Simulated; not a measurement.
# Timings for C3H4MgO3: HF and r²SCAN

C3H4MgO3 has 11 atoms, and is taken here as neutral and with spin multiplicity 1. A run at the r²SCAN-D4/def2-SVP level (122 basis functions) took 3.6 s, on 2 threads of an Intel Xeon Platinum 8488C (Sapphire Rapids). Every run below took under ten seconds.

Neighbour distances include: Mg–O 1.73 to 1.86 Å, Mg–C 2.61 Å, C–O 1.25 Å, C–C 1.39 Å. Single points, run with an electronic-structure code. Each one ran with 2 threads of an Intel Xeon Platinum 8488C (Sapphire Rapids).
- r²SCAN-D4 (def2-SVP, 122 functions; no search from other starts): 3.6 s; energy −542.03714 hartree, HOMO–LUMO gap 3.51 eV
- HF (STO-3G, 43 functions): 0.59 s; energy −533.25083 hartree

No ratio is drawn from the two times, since the runs differ in settings.

The r²SCAN-D4/def2-SVP run was launched with `dft run input.yaml --threads 2 --pin off --max-ram 5220MiB --events-out events.jsonl --progress --plain --runs-dir runs`.

Each time is the wall time of a single run on a host shared with other jobs, which makes it rough. The times of the program are those of a development build of December 2026. Unless noted, its times include a search for a lower state from other starts. The results hold for the settings shown, and need not be converged.
